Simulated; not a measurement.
# Timings for C2H3BeF3: PBE, PBE0 and more

C2H3BeF3 has 9 atoms, and is taken here as neutral and with spin multiplicity 3, which need not be its ground state. A run at the PBE0-D4/def2-TZVP level (192 basis functions) needed 13 s, on 4 threads of an Arm Neoverse V2.

Neighbour distances: C–F 1.35 Å, Be–C 1.66 to 1.74 Å, C–H 1.10 Å. Single points, computed with an electronic-structure code. Settings: def2-TZVP (192 functions); unrestricted; no search from other starts. Each run used 4 threads of an Arm Neoverse V2.

| Method | Energy (hartree) | Wall time | Notes |
| --- | --- | --- | --- |
| PBE-D4 | −391.84897 | 7.5 s | started from an earlier run |
| r²SCAN-D4 | −392.07647 | 29 s | started from an earlier run |
| PBE0-D4 | −391.84022 | 13 s |  |

No ratio to PBE-D4 is drawn for r²SCAN-D4 or PBE0-D4, because of different settings or a start from an earlier run.

The PBE0-D4 run was launched with `dft run in.yaml --threads 4 --pin off --events-out ev --progress --plain --max-ram 3916MiB`.

Times are wall-clock times, each measured once on a host shared with other jobs, which makes it rough. The program was a development build of December 2026, and later builds may differ in speed. Results belong to these settings; their convergence is not shown here.
